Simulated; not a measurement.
# Timings for GeNHOF: PBE0 and CCSD(T)

GeNHOF has 5 atoms, and is taken here with a charge of +1 and with spin multiplicity 1. A run at the CCSD(T)/def2-TZVPP level (155 basis functions) took 3.0 min, on 1 thread of an AMD EPYC (Zen 3).

Neighbour distances: Ge–F 1.74 Å, Ge–N 2.33 Å, N–O 1.19 Å, N–H 1.08 Å. Single points, computed with an electronic-structure code. Each one ran with 1 thread of an AMD EPYC (Zen 3).

| Method | Basis | Energy (hartree) | Correlation energy (hartree) | HOMO–LUMO gap (eV) | Wall time | Notes |
| --- | --- | --- | --- | --- | --- | --- |
| PBE0 | def2-TZVPD (180 functions) | −2306.68431 | – | 4.08 | 16 s | also forces |
| CCSD(T) | def2-TZVPP (155 functions) | −2305.40569 | −0.93134 | – | 3.0 min | 12 frozen orbitals |

No ratio is drawn from the two times, since the runs differ in settings.

The CCSD(T)/def2-TZVPP run was launched with `dft run input.yaml --threads 1 --pin off --max-ram 2610MiB --events-out events.jsonl --progress --plain --runs-dir runs`.

Times are wall-clock times, each measured once on a shared host, where other jobs can slow it. The program was a development build of December 2026, and later builds may differ in speed. Unless noted, its times include a search for a lower state from other starts. Results belong to these settings; their convergence is not shown here.
